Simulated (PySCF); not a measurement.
C4H5N2: results and run times by method

C4H5N2 (SMILES Cn1c[c]nc1) has 11 atoms, and is taken here as neutral and with spin multiplicity 2. A run at the PBE0-D3(BJ)/def2-TZVP level (216 basis functions) finished in 16 s in PySCF, on 1 thread of an Intel Xeon Platinum 8581C (Emerald Rapids). Every run below took under a minute.

Neighbour distances: C–N 1.32 to 1.44 Å, C–C 1.37 Å, C–H 1.09 to 1.10 Å. Single points, computed with PySCF 2.14.0 (with in-house routines). Settings: def2-TZVP (216 functions); unrestricted; density fitting. Each one ran with 1 thread of an Intel Xeon Platinum 8581C (Emerald Rapids).

Method       Energy (hartree)  Dipole (D)  Wall time
HF           −263.28677        4.59        7.2 s
M06-2X       −264.82179        4.72        35 s
PBE0-D3(BJ)  −264.63168        4.69        16 s

With matching settings and hardware, PBE0-D3(BJ) took about 2.2 times as long as HF. No ratio to HF is drawn for M06-2X, since the runs differ in settings. ⟨S²⟩ of the unrestricted determinant reaches 0.91, against 0.75 for a pure spin state.

Times are wall-clock times, each measured once on a shared host, where other jobs can slow it. Results belong to these settings; their convergence is not shown here.
